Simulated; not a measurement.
# Ti3O at 2 levels of theory: results, times and hardware

The system is a periodic cell of composition Ti3O. A relaxation of cell and atoms at the r²SCAN level (24 atoms, 12×12×4 k mesh) took 15 min, on 4 threads of an Intel Xeon Platinum 8488C (Sapphire Rapids).

Starting cell: 24 atoms, space group P312, edges of 5.135, 5.135 and 14.235 Å, angles of 90°, 90° and 120°, 13.55 Å³ per atom. Relaxations of cell and atoms, computed with an electronic-structure code. Further output: fields on a grid. Settings: a 12×12×4 k mesh; no spin polarisation.
- PBEsol (plane waves to 420 eV with PAW): 22 min on 4 threads of an Arm Neoverse V1; relaxed volume 13.20 Å³/atom, no gap
- r²SCAN (plane waves to 500 eV with PAW): 15 min on 4 threads of an Intel Xeon Platinum 8488C (Sapphire Rapids); relaxed volume 13.51 Å³/atom, no gap

No ratio is drawn from the two times, since the runs differ in hardware and settings.

The r²SCAN run was launched with `dft run input.yaml --threads 4 --pin off --max-ram 10240MiB --backend cpu --events-out ev --progress --plain --runs-dir out`.

Times are wall-clock times, each measured once on a host shared with other jobs, which makes it rough. The times of the program are those of a development build of December 2026. The results hold for the settings shown, and need not be converged.
